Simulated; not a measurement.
What HF and r²SCAN cost for C2H3NOSe

C2H3NOSe (SMILES O=[Se]1C=NC1) has 8 atoms, and is taken here as neutral and with spin multiplicity 1. A run at the r²SCAN-D4/def2-SVP level (103 basis functions) took 0.70 s, on 2 threads of an AMD EPYC 9R45 (Zen 5). Every run below took under ten seconds.

Neighbour distances: Se–O 1.59 Å, C–Se 2.01 to 2.07 Å, C–N 1.25 to 1.43 Å, C–H 1.08 to 1.09 Å. Single points, computed with an electronic-structure code. Each run used 2 threads of an AMD EPYC 9R45 (Zen 5).

Method     Basis                     Energy (hartree)  Wall time  Notes
r²SCAN-D4  def2-SVP (103 functions)  −2608.84969       0.70 s     no search from other starts
HF         STO-3G (41 functions)     −2577.44291       0.12 s

No ratio is drawn from the two times, since the runs differ in settings.

The r²SCAN-D4/def2-SVP run was launched with:
    dft run input.yaml --threads 2 --pin off --max-ram 4350MiB --events-out events.jsonl --progress --plain --runs-dir runs

Times are wall-clock times, each measured once on a host shared with other jobs, which makes it rough. The program was a development build of December 2026, and later builds may differ in speed. Unless noted, its times include a search for a lower state from other starts. The results hold for the settings shown, and need not be converged.
